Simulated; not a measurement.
C2H8GeSi: results and run times by method

C2H8GeSi (SMILES [SiH3][CH]1[CH2][GeH2]1) has 12 atoms, and is taken here as neutral and with spin multiplicity 1. A run at the CCSD(T)/def2-TZVPP level (264 basis functions) took 3.9 min, on 4 threads of an Arm Neoverse V1.

Neighbour distances include: Ge–C 1.94 to 1.96 Å, Si–C 1.85 Å, C–C 1.53 Å, Ge–H 1.52 Å. Single points, computed with an electronic-structure code. Each one ran with 4 threads of an Arm Neoverse V1.

Method     Basis                       Energy (hartree)  Correlation energy (hartree)  HOMO–LUMO gap (eV)  Dipole (D)  Wall time  Notes
LDA        def2-TZVPP (264 functions)  −2442.40515       –                             4.90                –           1.6 s
BLYP-D4    def2-TZVPP (264 functions)  −2447.52135       –                             4.89                –           2.5 s
B97M-V     def2-TZVPP (264 functions)  −2447.05033       –                             5.29                –           13 s
r²SCAN-D4  def2-TZVPP (264 functions)  −2447.42256       –                             5.39                1.10        7.0 s      also forces
BHLYP-D4   def2-TZVPP (264 functions)  −2447.44295       –                             8.44                –           4.3 s
HSE06-D4   def2-TZVPP (264 functions)  −2447.01726       –                             5.99                –           4.5 s
PBE0-D4    def2-TZVPP (264 functions)  −2447.02943       –                             6.75                –           4.3 s
B2PLYP     def2-TZVPP (264 functions)  −2446.93531       –                             –                   –           7.5 s      16 frozen orbitals
MP2        def2-QZVPP (513 functions)  −2445.75991       −1.03130                      –                   –           34 s       16 frozen orbitals
RPA@PBE    def2-TZVPP (264 functions)  −2445.86088       −1.24965                      –                   –           6.0 s      16 frozen orbitals
CCSD(T)    def2-TZVPP (264 functions)  −2445.48553       −0.81163                      –                   –           3.9 min    16 frozen orbitals

With matching settings and hardware, B2PLYP/def2-TZVPP took about 4.8 times as long as LDA/def2-TZVPP, RPA@PBE/def2-TZVPP about 3.9 times and CCSD(T)/def2-TZVPP about 150 times. No ratio to LDA/def2-TZVPP is drawn for r²SCAN-D4/def2-TZVPP or MP2/def2-QZVPP, since the runs differ in settings.

The CCSD(T)/def2-TZVPP run was launched with:
    dft run in.yaml --threads 4 --pin off --events-out ev --progress --plain --max-ram 10444MiB

Each time is the wall time of a single run on a shared host, where other jobs can slow it. The times of the program are those of a development build of December 2026. Unless noted, its times include a search for a lower state from other starts. The results hold for the settings shown, and need not be converged.
